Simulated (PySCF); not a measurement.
# C3H5AgF: results and run times by method

C3H5AgF has 10 atoms, and is taken here with a charge of +1 and with spin multiplicity 1. A run at the ωB97X-D3(BJ)/def2-TZVP level (194 basis functions) needed 24 s in PySCF, on 1 thread of an Arm Neoverse N1. Every run below took under a minute.

Neighbour distances: Ag–C 2.32 to 2.49 Å, C–F 1.38 Å, C–C 1.37 to 1.50 Å, C–H 1.09 to 1.11 Å. Single points, run with PySCF 2.14.0 (with in-house routines). Settings: def2-TZVP (194 functions); density fitting; core potential. Each run used 1 thread of an Arm Neoverse N1.
- BP86-D3(BJ): 36 s; energy −364.08602 hartree, HOMO–LUMO gap 3.61 eV
- ωB97X-D3(BJ): 24 s; energy −364.09519 hartree, HOMO–LUMO gap 10.16 eV

With matching settings and hardware, ωB97X-D3(BJ) took about 0.66 times as long as BP86-D3(BJ). A ratio under one can come from fewer iterations or a quieter host.

Times are wall-clock times, each measured once on a shared host, where other jobs can slow it. Results belong to these settings; their convergence is not shown here.
